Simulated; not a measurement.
# What PBE and r²SCAN cost for B4SbAs3

The system is a crystal of composition B4SbAs3. A run at the r²SCAN level (8 atoms, 8×8×4 k mesh) needed 79 s, on 4 threads of an Intel Xeon at 2.5 GHz (Skylake/Cascade Lake).

Cell: 8 atoms, space group Cm, edges of 6.003, 6.003 and 6.014 Å, angles of 99.5°, 99.5° and 33.6°, 14.75 Å³ per atom. Single points with forces, stress and bands on a path, computed with an electronic-structure code. Settings: an 8×8×4 k mesh; no spin polarisation. Each run used 4 threads of an Intel Xeon at 2.5 GHz (Skylake/Cascade Lake).
- PBE (plane waves to 420 eV with PAW): 49 s; gap 0.89 eV, pressure 1.9 GPa, largest force 0.044 eV/Å
- r²SCAN (plane waves to 500 eV with PAW; also fields on a grid): 79 s; gap 1.04 eV, pressure 0.0 GPa, largest force 0.001 eV/Å

No ratio is drawn from the two times, since the runs differ in settings.

Starting cell: 8 atoms, space group Cm, edges of 6.033, 6.033 and 6.044 Å, angles of 99.5°, 99.5° and 33.6°, 14.97 Å³ per atom. Relaxation of cell and atoms, run with an electronic-structure code. Settings: plane waves to 500 eV with PAW; an 8×8×4 k mesh; no spin polarisation. r²SCAN took 4.9 min on 4 threads of an Intel Xeon at 2.5 GHz (Skylake/Cascade Lake). Result: relaxed volume 14.75 Å³/atom, gap 1.04 eV.

The r²SCAN (single point) run was launched with `dft run input.yaml --threads 4 --pin off --max-ram 6451MiB --backend cpu --events-out ev --progress --plain --runs-dir out`.

Times are wall-clock times, each measured once on a host shared with other jobs, which makes it rough. The program was a development build of December 2026, and later builds may differ in speed. Gaps are read on the k mesh, which can miss the band edges. The results hold for the settings shown, and need not be converged.
